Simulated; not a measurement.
# How long does CCSD(T) take for SnSiH6S?

SnSiH6S (SMILES [SiH3][SnH2][SH]) has 9 atoms, and is taken here as neutral and with spin multiplicity 1. A run at the CCSD(T)/def2-TZVPP level (218 basis functions) needed 4.5 min, on 2 threads of an AMD EPYC. Every run below took under five minutes.

Neighbour distances include: Sn–S 2.41 Å, Sn–Si 2.56 Å, Sn–H 1.71 Å, S–H 1.34 Å. Single points, computed with an electronic-structure code. Settings: core potential. Each one ran with 2 threads of an AMD EPYC.

| Method | Basis | Energy (hartree) | Correlation energy (hartree) | HOMO–LUMO gap (eV) | Dipole (D) | Wall time | Notes |
| --- | --- | --- | --- | --- | --- | --- | --- |
| LDA | def2-TZVPP (218 functions) | −902.69577 | – | 4.28 | – | 2.8 s |  |
| BLYP-D4 | def2-TZVPP (218 functions) | −905.56452 | – | 4.35 | – | 5.5 s |  |
| B97M-V | def2-TZVPP (218 functions) | −905.45345 | – | 5.00 | – | 16 s |  |
| r²SCAN-D4 | def2-TZVPP (218 functions) | −905.64954 | – | 4.96 | 1.50 | 9.5 s | also forces |
| BHLYP-D4 | def2-TZVPP (218 functions) | −905.56014 | – | 8.32 | – | 7.0 s |  |
| HSE06-D4 | def2-TZVPP (218 functions) | −905.35374 | – | 5.67 | – | 7.5 s |  |
| PBE0-D4 | def2-TZVPP (218 functions) | −905.37061 | – | 6.44 | – | 6.0 s |  |
| B2PLYP | def2-TZVPP (218 functions) | −905.15725 | – | – | – | 37 s | 14 frozen orbitals |
| MP2 | def2-QZVPP (402 functions) | −904.24825 | −0.88041 | – | – | 40 s | 14 frozen orbitals |
| RPA@PBE | def2-TZVPP (218 functions) | −904.36782 | −1.07479 | – | – | 27 s | 14 frozen orbitals |
| CCSD(T) | def2-TZVPP (218 functions) | −904.05742 | −0.71190 | – | – | 4.5 min | 14 frozen orbitals |

On like hardware and at like settings, B97M-V/def2-TZVPP took about 5.8 times as long as LDA/def2-TZVPP, PBE0-D4/def2-TZVPP about 2.2 times and CCSD(T)/def2-TZVPP about 97 times. No ratio to LDA/def2-TZVPP is drawn for some of the others, because of different settings or possibly different loads on the hosts.

The CCSD(T)/def2-TZVPP run was launched with `dft run in.yaml --threads 2 --pin off --events-out ev --progress --plain --max-ram 4352MiB`.

Each time is the wall time of a single run on a shared host, where other jobs can slow it. The times of the program are those of a development build of December 2026. Unless noted, its times include a search for a lower state from other starts. Results belong to these settings; their convergence is not shown here.
